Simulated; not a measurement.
# The cost of calculations on C3H6N

C3H6N has 10 atoms, and is taken here with a charge of +1 and with spin multiplicity 1. A run at the CCSD(T)/def2-TZVPP level (208 basis functions) finished in 26 s, on 2 threads of an AMD EPYC 9R45 (Zen 5).

Neighbour distances: C–N 1.50 Å, C–C 1.36 to 1.40 Å, N–H 1.03 Å, C–H 1.09 Å. Single points, run with an electronic-structure code. Settings: def2-TZVPP (208 functions). Hardware for each run: 2 threads of an AMD EPYC 9R45 (Zen 5).

| Method | Energy (hartree) | Correlation energy (hartree) | HOMO–LUMO gap (eV) | Wall time | Notes |
| --- | --- | --- | --- | --- | --- |
| PBE-D4 | −172.12353 | – | – | 1.0 s |  |
| r²SCAN-D4 | −172.23991 | – | – | 1.4 s |  |
| B3LYP-D4 | −172.36217 | – | – | 1.1 s |  |
| PBE0-D4 | −172.13826 | – | 3.67 | 1.1 s |  |
| ωB97M-V | −172.26625 | – | – | 2.9 s |  |
| CCSD(T) | −171.97853 | −0.72847 | – | 26 s | 4 frozen orbitals |

On like hardware and at like settings, r²SCAN-D4 took about 1.4 times as long as PBE-D4, ωB97M-V about 2.9 times and CCSD(T) about 26 times.

The CCSD(T) run was launched with `dft run in.yaml --threads 2 --pin off --events-out ev --progress --plain --max-ram 4352MiB`.

Times are wall-clock times, each measured once on a shared host, where other jobs can slow it. The program was a development build of December 2026, and later builds may differ in speed. Unless noted, its times include a search for a lower state from other starts. The results hold for the settings shown, and need not be converged.
